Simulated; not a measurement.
# The cost of calculations on GaH2Se

GaH2Se has 4 atoms, and is taken here as neutral and with spin multiplicity 2. A run at the CCSD(T)/def2-TZVPP level (124 basis functions) needed 24 s, on 2 threads of an Arm Neoverse V1. Every run below took under a minute.

Neighbour distances: Ga–Se 2.30 Å, Ga–H 1.56 Å. Single points, computed with an electronic-structure code. Settings: def2-TZVPP (124 functions); unrestricted. Hardware for each run: 2 threads of an Arm Neoverse V1.
- PBE-D4: 8.0 s; energy −4326.94713 hartree
- r²SCAN-D4: 15 s; energy −4327.58096 hartree
- B3LYP-D4: 4.1 s; energy −4327.69676 hartree
- PBE0-D4: 5.5 s; energy −4327.06543 hartree
- ωB97M-V: 29 s; energy −4327.35668 hartree
- CCSD(T) (18 frozen orbitals): 24 s; energy −4324.77631 hartree, correlation energy −0.50168 hartree

No ratio to PBE-D4 is drawn for the higher levels, because of different settings or searches for a lower state.

The CCSD(T) run was launched with `dft run in.yaml --threads 2 --pin off --events-out ev --progress --plain --max-ram 4352MiB`.

Times are wall-clock times, each measured once on a shared host, where other jobs can slow it. The program was a development build of December 2026, and later builds may differ in speed. Unless noted, its times include a search for a lower state from other starts. Results belong to these settings; their convergence is not shown here.
